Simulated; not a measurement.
Timings for Mg7S6Cl2: PBE and PBE0

Mg7S6Cl2 has 15 atoms, and is taken here as neutral and with spin multiplicity 3, which need not be its ground state. A run at the PBE0-D4/def2-SVP level (270 basis functions) took 99 s, on 4 threads of an Arm Neoverse V1. Every run below took under five minutes.

Neighbour distances: Mg–Cl 2.35 to 2.95 Å, Mg–S 2.29 to 2.63 Å, Mg–Mg 3.10 to 3.48 Å. Single points, computed with an electronic-structure code. Settings: def2-SVP (270 functions); unrestricted; no search from other starts. Each one ran with 4 threads of an Arm Neoverse V1.

Method   Energy (hartree)  Wall time  Notes
PBE-D4   −4707.13012       30 s       started from an earlier run
PBE0-D4  −4707.52034       99 s

No cost ratio is given, since the runs differ in settings.

The PBE0-D4 run was launched with:
    dft run in.yaml --threads 4 --pin off --events-out ev --progress --plain --max-ram 6963MiB

Times are wall-clock times, each measured once on a host shared with other jobs, which makes it rough. The times of the program are those of a development build of December 2026. Results belong to these settings; their convergence is not shown here.
